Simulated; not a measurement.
C6H6N2: results and run times by method

C6H6N2 (SMILES C#Cc1[nH]ncc1C) has 14 atoms, and is taken here as neutral and with spin multiplicity 1. A run at the CCSD(T)/def2-SVP level (142 basis functions) needed 90 s, on 2 threads of an Intel Xeon at 2.5 GHz (Skylake/Cascade Lake). Every run below took under five minutes.

Neighbour distances include: N–N 1.32 Å, C–N 1.33 to 1.36 Å, C–C 1.21 to 1.49 Å, N–H 1.01 Å. Single points, computed with an electronic-structure code. Each run used 2 threads of an Intel Xeon at 2.5 GHz (Skylake/Cascade Lake).

Method   Basis                       Energy (hartree)  Correlation energy (hartree)  Wall time  Notes
MP2      def2-TZVPP (332 functions)  −340.98344        −1.35182                      46 s       8 frozen orbitals
CCSD(T)  def2-SVP (142 functions)    −340.45145        −1.19861                      90 s       8 frozen orbitals

No cost ratio is given, since the runs differ in settings.

Another geometry was used too. Neighbour distances include: N–N 1.33 Å, C–N 1.32 to 1.36 Å, C–C 1.20 to 1.49 Å, N–H 1.01 Å. Single point, run with an electronic-structure code. Settings: def2-SVP (142 functions); no search from other starts. r²SCAN-D4 took 4.5 s on 2 threads of an Intel Xeon at 2.5 GHz (Skylake/Cascade Lake). Result: energy −341.22100 hartree, HOMO–LUMO gap 4.47 eV.

The CCSD(T)/def2-SVP run was launched with:
    dft run input.yaml --threads 2 --pin off --max-ram 5220MiB --events-out events.jsonl --progress --plain --runs-dir runs

Times are wall-clock times, each measured once on a host shared with other jobs, which makes it rough. The times of the program are those of a development build of December 2026. Unless noted, its times include a search for a lower state from other starts. The results hold for the settings shown, and need not be converged.
